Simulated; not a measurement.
# HfAlH3O3Cl4 at 10 levels of theory: results, times and hardware

HfAlH3O3Cl4 has 12 atoms, and is taken here as neutral and with spin multiplicity 1. A run at the CCSD(T)/def2-TZVPP level took 42 s, on one NVIDIA H100 GPU and 2 threads of an AMD EPYC 7R13 (Zen 3).

Neighbour distances include: Hf–Cl 2.33 to 2.62 Å, Hf–Al 3.40 Å, Hf–O 2.12 Å, Al–Cl 2.29 Å. Single points, run with an electronic-structure code. Settings: def2-TZVPP; core potential.

| Method | Energy (hartree) | Dipole (D) | Wall time | Hardware | Notes |
| --- | --- | --- | --- | --- | --- |
| LDA | −2350.75640 | 1.95 | 2.2 s | 8 threads, Intel Xeon 6975P-C (Granite Rapids) | also forces |
| PBE-D4 | −2358.36995 | 1.93 | 2.6 s | 8 threads, Intel Xeon 6975P-C (Granite Rapids) | also forces |
| B97M-V | −2358.88054 | 2.03 | 8.6 s | 8 threads, Intel Xeon 6975P-C (Granite Rapids) | also forces |
| r²SCAN-D4 | −2359.25205 | 2.04 | 4.7 s | 8 threads, Intel Xeon 6975P-C (Granite Rapids) | also forces |
| B3LYP-D4 | −2359.58615 | 2.00 | 7.0 s | 8 threads, Intel Xeon 6975P-C (Granite Rapids) | also forces |
| PBE0-D4 | −2358.50669 | 2.03 | 7.0 s | 8 threads, Intel Xeon 6975P-C (Granite Rapids) | also forces |
| ωB97M-V | −2359.23335 | 2.09 | 12 s | 8 threads, Intel Xeon 6975P-C (Granite Rapids) | also forces |
| B2PLYP | −2358.59763 | – | 7.5 s | 8 threads, Intel Xeon 6975P-C (Granite Rapids) |  |
| MP2 | −2356.36564 | – | 6.0 s | 8 threads, Intel Xeon 6975P-C (Granite Rapids) |  |
| CCSD(T) | −2356.50094 | – | 42 s | 1 × NVIDIA H100 + 2 threads, AMD EPYC 7R13 (Zen 3) |  |

At the same numerical settings on the same kind of machine, r²SCAN-D4 took about 1.8 times as long as PBE-D4, and ωB97M-V about 4.7 times. No ratio to PBE-D4 is drawn for B2PLYP, MP2 or CCSD(T), since the runs differ in hardware or settings.

The MP2 run was launched with `dft run input.yaml --threads 8 --pin off --max-ram 18432MiB --backend cpu --events-out ev --progress --plain --runs-dir out`.

Times are wall-clock times, each measured once on a host shared with other jobs, which makes it rough. Other jobs may have used the GPU too. The program was a development build of December 2026, and later builds may differ in speed. Unless noted, its times include a search for a lower state from other starts. The results hold for the settings shown, and need not be converged.
